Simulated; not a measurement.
# How long does HSE06 take for Ga3AlN4?

The system is a crystal of composition Ga3AlN4. A run at the HSE06 level (16 atoms, 4×4×4 k mesh) finished in 2.4 min, on 4 threads of an Intel Xeon Platinum 8375C (Ice Lake). Every run below took under five minutes.

Cell: 16 atoms, space group Cmc2_1, edges of 5.142, 6.329 and 6.327 Å, angles of 120°, 90° and 90°, 11.14 Å³ per atom. Single points with bands on a path, computed with an electronic-structure code. Settings: no spin polarisation. Each run used 4 threads of an Intel Xeon Platinum 8375C (Ice Lake).

| Method | Basis | k mesh | Gap (eV) | Pressure (GPa) | Largest force (eV/Å) | Wall time | Notes |
| --- | --- | --- | --- | --- | --- | --- | --- |
| PBEsol | PAW, 420 eV | 4×4×4 | 2.40 | 0.0 | 0.005 | 6.3 s | also forces and stress |
| r²SCAN | PAW, 500 eV | 6×6×6 | 2.92 | −0.3 | 0.077 | 44 s | also forces and stress |
| HSE06 | PAW, 420 eV | 4×4×4 | 3.74 | – | – | 2.4 min | also fields on a grid |

No ratio to PBEsol is drawn for r²SCAN or HSE06, since the runs differ in settings. From PBEsol to HSE06 the gap goes from 2.40 to 3.74 eV.

The HSE06 run was launched with `dft run input.yaml --threads 4 --pin off --max-ram 10240MiB --backend cpu --events-out ev --progress --plain --runs-dir out`.

Each time is the wall time of a single run on a host shared with other jobs, which makes it rough. The program was a development build of December 2026, and later builds may differ in speed. Gaps are read on the k mesh, which can miss the band edges. The results hold for the settings shown, and need not be converged.
